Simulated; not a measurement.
# The cost of calculations on Ti2S

Ti2S has 3 atoms, and is taken here with a charge of −1 and with spin multiplicity 2. A run at the PBE0-D4/def2-TZVPD level (142 basis functions) finished in 93 s, on 4 threads of an Arm Neoverse V2.

Neighbour distances: Ti–Ti 2.10 Å, Ti–S 2.27 Å. Single points, run with an electronic-structure code. Settings: def2-TZVPD (142 functions); unrestricted. Each run used 4 threads of an Arm Neoverse V2.

| Method | Energy (hartree) | Wall time | Notes |
| --- | --- | --- | --- |
| PBE-D4 | −2096.54245 | 3.5 s | no search from other starts; started from an earlier run |
| r²SCAN-D4 | −2097.04001 | 22 s | no search from other starts; started from an earlier run |
| PBE0-D4 | −2096.56725 | 93 s |  |

No ratio to PBE-D4 is drawn for r²SCAN-D4 or PBE0-D4, because of different settings or a start from an earlier run. The highest filled level lies above zero in at least one run, where the extra charge is then held only by the finite basis. ⟨S²⟩ of the unrestricted determinant reaches 1.79, against 0.75 for a pure spin state.

The PBE0-D4 run was launched with `dft run in.yaml --threads 4 --pin off --events-out ev --progress --plain --max-ram 3916MiB`.

Each time is the wall time of a single run on a shared host, where other jobs can slow it. The program was a development build of December 2026, and later builds may differ in speed. Unless noted, its times include a search for a lower state from other starts. The results hold for the settings shown, and need not be converged.
